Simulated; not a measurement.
# The cost of calculations on BSiH3S

BSiH3S has 6 atoms, and is taken here as neutral and with spin multiplicity 1. A run at the CCSD(T)/def2-TZVPP level (157 basis functions) finished in 12 s, on 2 threads of an Arm Neoverse V2.

Neighbour distances include: Si–S 2.03 Å, B–S 1.94 Å, B–Si 2.30 Å, Si–H 1.70 Å. Single points, computed with an electronic-structure code. Settings: def2-TZVPP (157 functions). Hardware for each run: 2 threads of an Arm Neoverse V2.

| Method | Energy (hartree) | Correlation energy (hartree) | HOMO–LUMO gap (eV) | Wall time | Notes |
| --- | --- | --- | --- | --- | --- |
| PBE-D4 | −714.00923 | – | – | 1.2 s |  |
| r²SCAN-D4 | −714.29347 | – | – | 3.1 s |  |
| B3LYP-D4 | −714.41684 | – | – | 1.8 s |  |
| PBE0-D4 | −714.07183 | – | 4.88 | 1.7 s |  |
| ωB97M-V | −714.30682 | – | – | 5.5 s |  |
| CCSD(T) | −713.37176 | −0.46436 | – | 12 s | 11 frozen orbitals |

On like hardware and at like settings, r²SCAN-D4 took about 2.4 times as long as PBE-D4, ωB97M-V about 4.4 times and CCSD(T) about 9.2 times.

The CCSD(T) run was launched with `dft run in.yaml --threads 2 --pin off --events-out ev --progress --plain --max-ram 4352MiB`.

Each time is the wall time of a single run on a shared host, where other jobs can slow it. The times of the program are those of a development build of December 2026. Unless noted, its times include a search for a lower state from other starts. Results belong to these settings; their convergence is not shown here.
